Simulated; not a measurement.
# How long does CCSD(T) take for CH3NTe?

CH3NTe has 6 atoms, and is taken here as neutral and with spin multiplicity 1. A run at the CCSD(T)/def2-TZVPP level (154 basis functions) needed 41 s, on 2 threads of an Arm Neoverse V2.

Neighbour distances: C–Te 2.03 Å, C–N 1.15 Å, Te–H 1.66 Å, H–H 0.75 Å. No bond of normal length joins CHNTe and H2, which come within 2.98 Å. Single points, computed with an electronic-structure code. Settings: def2-TZVPP (154 functions); core potential. Hardware for each run: 2 threads of an Arm Neoverse V2.
- PBE-D4: 1.4 s; energy −362.53725 hartree
- r²SCAN-D4: 3.0 s; energy −362.70561 hartree
- B3LYP-D4: 2.0 s; energy −362.75999 hartree
- PBE0-D4: 2.1 s; energy −362.55235 hartree, HOMO–LUMO gap 5.57 eV
- ωB97M-V: 6.5 s; energy −362.59053 hartree
- CCSD(T) (6 frozen orbitals): 41 s; energy −361.89311 hartree, correlation energy −0.85151 hartree

On like hardware and at like settings, r²SCAN-D4 took about 2.1 times as long as PBE-D4, ωB97M-V about 4.5 times and CCSD(T) about 28 times.

The CCSD(T) run was launched with `dft run in.yaml --threads 2 --pin off --events-out ev --progress --plain --max-ram 4352MiB`.

Times are wall-clock times, each measured once on a shared host, where other jobs can slow it. The program was a development build of December 2026, and later builds may differ in speed. Unless noted, its times include a search for a lower state from other starts. Results belong to these settings; their convergence is not shown here.
